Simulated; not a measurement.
# Zn11Ga5N5O11 at 2 levels of theory: results, times and hardware

The system is a periodic cell of composition Zn11Ga5N5O11. A run at the HSE06 level (96 atoms, 1×1×1 k mesh) took 65 s, on one NVIDIA GB300 GPU and 8 threads of an Arm Neoverse V2. Every run below took under five minutes.

Cell: 96 atoms, space group P1, edges of 9.682, 11.200 and 10.476 Å, angles of 90°, 11.83 Å³ per atom. Single points with forces, populations and analysis of states, run with an electronic-structure code. Settings: a 1×1×1 k mesh; no spin polarisation. Each run used one NVIDIA GB300 GPU and 8 threads of an Arm Neoverse V2.
- r²SCAN (plane waves to 500 eV with PAW): 8.9 s; gap 0.02 eV, largest force 0.437 eV/Å
- HSE06 (plane waves to 420 eV with PAW): 65 s; gap 0.50 eV, largest force 0.591 eV/Å

No ratio is drawn from the two times, since the runs differ in settings.

Times are wall-clock times, each measured once on a shared host, where other jobs can slow it. Other jobs may have used the GPU too. The times of the program are those of a development build of December 2026. Gaps are read on the k mesh, which can miss the band edges. The results hold for the settings shown, and need not be converged.
